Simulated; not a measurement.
The cost of calculations on CH4BSi

CH4BSi has 7 atoms, and is taken here with a charge of +1 and with spin multiplicity 1. A run at the CCSD(T)/def2-TZVPP level (160 basis functions) took 9.0 s, on 2 threads of an Arm Neoverse V2. Every run below took under ten seconds.

Neighbour distances include: Si–C 1.69 Å, B–Si 2.03 Å, B–C 1.47 Å, Si–H 1.47 to 1.60 Å. Single points, run with an electronic-structure code. Settings: def2-TZVPP (160 functions). Each one ran with 2 threads of an Arm Neoverse V2.

Method     Energy (hartree)  Correlation energy (hartree)  HOMO–LUMO gap (eV)  Wall time  Notes
PBE-D4     −354.27051        –                             –                   1.1 s
r²SCAN-D4  −354.44619        –                             –                   2.0 s
B3LYP-D4   −354.54765        –                             –                   1.6 s
PBE0-D4    −354.30837        –                             6.67                1.4 s
ωB97M-V    −354.45769        –                             –                   4.7 s
CCSD(T)    −353.90598        −0.40965                      –                   9.0 s      7 frozen orbitals

At the same numerical settings on the same kind of machine, r²SCAN-D4 took about 1.8 times as long as PBE-D4, ωB97M-V about 4.2 times and CCSD(T) about 8.2 times.

The CCSD(T) run was launched with:
    dft run in.yaml --threads 2 --pin off --events-out ev --progress --plain --max-ram 4352MiB

Times are wall-clock times, each measured once on a host shared with other jobs, which makes it rough. The times of the program are those of a development build of December 2026. Unless noted, its times include a search for a lower state from other starts. Results belong to these settings; their convergence is not shown here.
